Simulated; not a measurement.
# C2H7ClOSi at 4 levels of theory: results, times and hardware

C2H7ClOSi (SMILES CO[SiH](C)Cl) has 12 atoms, and is taken here as neutral and with spin multiplicity 1. A run at the CCSD(T)/def2-SVP level (113 basis functions) finished in 11 s, on 2 threads of an Intel Xeon at 2.7 GHz. Every run below took under a minute.

Neighbour distances include: Si–Cl 2.09 Å, Si–O 1.66 Å, Si–C 1.86 Å, C–O 1.41 Å. Single points, run with an electronic-structure code. Each run used 2 threads of an Intel Xeon at 2.7 GHz.
- PBE0 (def2-SVPD, 170 functions; also forces): 5.7 s; energy −904.65283 hartree, HOMO–LUMO gap 9.07 eV, dipole 1.50 D
- MP2 (def2-TZVPP, 275 functions; 13 frozen orbitals): 10 s; energy −904.20410 hartree, correlation energy −0.89958 hartree
- CCSD(T) (def2-SVP, 113 functions; 13 frozen orbitals): 11 s; energy −903.63285 hartree, correlation energy −0.77660 hartree

No ratio to PBE0/def2-SVPD is drawn for MP2/def2-TZVPP or CCSD(T)/def2-SVP, since the runs differ in settings.

Another geometry was used too. Neighbour distances include: Si–Cl 2.03 Å, Si–O 1.62 Å, Si–C 1.90 Å, C–O 1.40 Å. Single point, computed with an electronic-structure code. Settings: def2-SVP (113 functions); no search from other starts. r²SCAN-D4 took 1.9 s on 2 threads of an Intel Xeon at 2.7 GHz. Result: energy −904.93645 hartree.

The CCSD(T)/def2-SVP run was launched with `dft run input.yaml --threads 2 --pin off --max-ram 4350MiB --events-out events.jsonl --progress --plain --runs-dir runs`.

Each time is the wall time of a single run on a shared host, where other jobs can slow it. The program was a development build of December 2026, and later builds may differ in speed. Unless noted, its times include a search for a lower state from other starts. Results belong to these settings; their convergence is not shown here.
